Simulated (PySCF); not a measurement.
# The cost of calculations on C5H12AsNO

C5H12AsNO (SMILES C[AsH]CC(=O)N(C)C) has 20 atoms, and is taken here as neutral and with spin multiplicity 1. An NMR calculation at the PBE0/pcSseg-1 level (220 basis functions) took 48 s in PySCF, on 1 thread of an Arm Neoverse V2.

Neighbour distances include: C–As 1.96 to 1.98 Å, C–O 1.22 Å, C–N 1.37 to 1.44 Å, C–C 1.51 Å. NMR calculations, computed with PySCF 2.14.0 (with in-house routines). Settings: pcSseg-1 (220 functions); density fitting. Each one ran with 1 thread of an Arm Neoverse V2.

| Method | Mean C shielding (ppm) | Mean H shielding (ppm) | HOMO–LUMO gap (eV) | Wall time | Notes |
| --- | --- | --- | --- | --- | --- |
| PBE0 | 127.9 | 28.71 | 7.40 | 48 s | continuum solvent, methanol |
| ωB97X-D | 128.1 | 29.01 | 10.89 | 60 s |  |

No ratio is drawn from the two times, since the runs differ in settings.

Times are wall-clock times, each measured once on a host shared with other jobs, which makes it rough. The results hold for the settings shown, and need not be converged.
